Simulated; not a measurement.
# How long does CCSD(T) take for C3H8BN?

C3H8BN (SMILES CCN1BC1) has 13 atoms, and is taken here as neutral and with spin multiplicity 1. A run at the CCSD(T)/def2-TZVPP level (267 basis functions) took 2.1 min, on 4 threads of an Arm Neoverse V2. Every run below took under five minutes.

Neighbour distances include: C–N 1.43 to 1.46 Å, C–C 1.51 Å, B–N 1.34 Å, B–C 1.56 Å. Single points, computed with an electronic-structure code. Each one ran with 4 threads of an Arm Neoverse V2.

| Method | Basis | Energy (hartree) | Correlation energy (hartree) | HOMO–LUMO gap (eV) | Dipole (D) | Wall time | Notes |
| --- | --- | --- | --- | --- | --- | --- | --- |
| PBE-D4 | def2-TZVPP (267 functions) | −198.51135 | – | 5.30 | 1.63 | 2.2 s | also forces |
| r²SCAN-D4 | def2-TZVPP (267 functions) | −198.65592 | – | 5.85 | 1.55 | 3.8 s | also forces |
| PBE0-D4 | def2-TZVPP (267 functions) | −198.53963 | – | 7.47 | – | 2.1 s |  |
| ωB97M-V | def2-TZVPP (267 functions) | −198.67728 | – | 11.48 | 1.47 | 9.0 s | also forces |
| ωB97X-V | def2-TZVPP (267 functions) | −198.72343 | – | 11.88 | – | 6.5 s |  |
| B2PLYP | def2-TZVPP (267 functions) | −198.59428 | – | – | – | 4.8 s | 5 frozen orbitals |
| MP2 | def2-QZVPP (525 functions) | −198.31936 | −0.87538 | – | – | 20 s | 5 frozen orbitals |
| CCSD(T) | def2-TZVPP (267 functions) | −198.33616 | −0.90163 | – | – | 2.1 min | 5 frozen orbitals |

With matching settings and hardware, r²SCAN-D4/def2-TZVPP took about 1.7 times as long as PBE-D4/def2-TZVPP, and ωB97M-V/def2-TZVPP about 4.1 times. No ratio to PBE-D4/def2-TZVPP is drawn for the other higher levels, since the runs differ in settings.

The CCSD(T)/def2-TZVPP run was launched with `dft run in.yaml --threads 4 --pin off --events-out ev --progress --plain --max-ram 10444MiB`.

Times are wall-clock times, each measured once on a shared host, where other jobs can slow it. The program was a development build of December 2026, and later builds may differ in speed. Unless noted, its times include a search for a lower state from other starts. Results belong to these settings; their convergence is not shown here.
